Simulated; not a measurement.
# C8H24Au2P2: results and run times by method

C8H24Au2P2 has 36 atoms, and is taken here as neutral and with spin multiplicity 1. A geometry optimisation at the B3LYP/def2-svp level (332 basis functions) took 52 min, on 8 threads of an Arm Neoverse N1.

Neighbour distances at the start include: Au–Au 3.35 Å, Au–P 2.33 Å, Au–C 2.06 Å, C–P 1.83 Å. Geometry optimisations, computed with an electronic-structure code. Settings: def2-svp (332 functions); core potential. Each one ran with 8 threads of an Arm Neoverse N1.

| Method | Energy (hartree) | Dipole (D) | Wall time |
| --- | --- | --- | --- |
| PBE | −1272.42278 | 0.11 | 25 min |
| HF | −1267.58441 | 0.62 | 37 min |
| B3LYP | −1273.26612 | 0.07 | 52 min |

No ratio to PBE is drawn for B3LYP, because of possibly different numbers of steps.

The B3LYP run was launched with `dft run input.yaml --threads 8 --pin off --max-ram 10240MiB --backend cpu --events-out ev --progress --plain --runs-dir out`.

Times are wall-clock times, each measured once on a shared host, where other jobs can slow it. The times of the program are those of a development build of December 2026. Unless noted, its times include a search for a lower state from other starts. The results hold for the settings shown, and need not be converged.
